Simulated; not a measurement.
# What HF and ωB97M-V cost for GeSiH3Cl3

GeSiH3Cl3 has 8 atoms, and is taken here with a charge of −1 and with spin multiplicity 2. A run at the ωB97M-V/def2-SVPD level (167 basis functions) needed 4.0 min, on 4 threads of an Arm Neoverse V1.

Neighbour distances: Ge–Si 2.37 Å, Si–Cl 2.04 Å, Ge–H 1.53 Å. Single points, computed with an electronic-structure code. Settings: unrestricted. Each one ran with 4 threads of an Arm Neoverse V1.
- HF (cc-pVDZ, 114 functions; also forces): 22 s; energy −3744.58475 hartree
- ωB97M-V (def2-SVPD, 167 functions): 4.0 min; energy −3748.06422 hartree

No ratio is drawn from the two times, since the runs differ in settings.

The ωB97M-V/def2-SVPD run was launched with `dft run in.yaml --threads 4 --pin off --events-out ev --progress --plain --max-ram 10444MiB`.

Each time is the wall time of a single run on a host shared with other jobs, which makes it rough. The program was a development build of December 2026, and later builds may differ in speed. Unless noted, its times include a search for a lower state from other starts. The results hold for the settings shown, and need not be converged.
